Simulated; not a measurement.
# The cost of calculations on C6H18HfIN3

C6H18HfIN3 has 29 atoms, and is taken here as neutral and with spin multiplicity 1. A run at the CCSD(T)/def2-TZVPP level (637 basis functions) took 3.3 min, on one NVIDIA H100 GPU and 11 threads of an AMD EPYC 7R13 (Zen 3). Every run below took under five minutes.

Neighbour distances include: Hf–I 2.78 Å, Hf–N 2.03 Å, Hf–C 2.99 Å, C–N 1.44 to 1.45 Å. Single points, computed with an electronic-structure code. Settings: core potential. Hardware for each run: one NVIDIA H100 GPU and 11 threads of an AMD EPYC 7R13 (Zen 3).

| Method | Basis | Energy (hartree) | Correlation energy (hartree) | HOMO–LUMO gap (eV) | Dipole (D) | Wall time | Notes |
| --- | --- | --- | --- | --- | --- | --- | --- |
| LDA | def2-TZVPP (637 functions) | −745.64708 | – | 4.21 | – | 2.1 s |  |
| BLYP-D4 | def2-TZVPP (637 functions) | −749.55454 | – | 4.32 | – | 2.4 s |  |
| B97M-V | def2-TZVPP (637 functions) | −749.75377 | – | 4.82 | – | 3.2 s |  |
| r²SCAN-D4 | def2-TZVPP (637 functions) | −749.68729 | – | 4.76 | 3.66 | 3.1 s | also forces |
| HSE06-D4 | def2-TZVPP (637 functions) | −749.28798 | – | 5.60 | – | 3.1 s |  |
| PBE0-D4 | def2-TZVPP (637 functions) | −749.31570 | – | 6.37 | – | 2.2 s |  |
| r²SCANh-D4 | def2-TZVPP (637 functions) | −749.64185 | – | 5.52 | – | 2.7 s |  |
| B2PLYP | def2-TZVPP (637 functions) | −749.15011 | – | – | – | 4.0 s | 13 frozen orbitals |
| MP2 | def2-QZVPP (1216 functions) | −748.36808 | −2.86055 | – | – | 7.0 s | 13 frozen orbitals |
| RPA@PBE | def2-TZVPP (637 functions) | −749.25702 | −3.90515 | – | – | 4.6 s | 13 frozen orbitals |
| CCSD(T) | def2-TZVPP (637 functions) | −748.16356 | −2.67677 | – | – | 3.3 min | 13 frozen orbitals |

No ratio to LDA/def2-TZVPP is drawn for the higher levels, because of different settings or a GPU on a shared host.

The CCSD(T)/def2-TZVPP run was launched with `dft run in.yaml --threads 11 --pin off --events-out ev --progress --plain --max-ram 120832MiB --backend cuda --devices 0, --max-vram 75GiB`.

Each time is the wall time of a single run on a host shared with other jobs, which makes it rough. The times of the program are those of a development build of December 2026. Unless noted, its times include a search for a lower state from other starts. The results hold for the settings shown, and need not be converged.
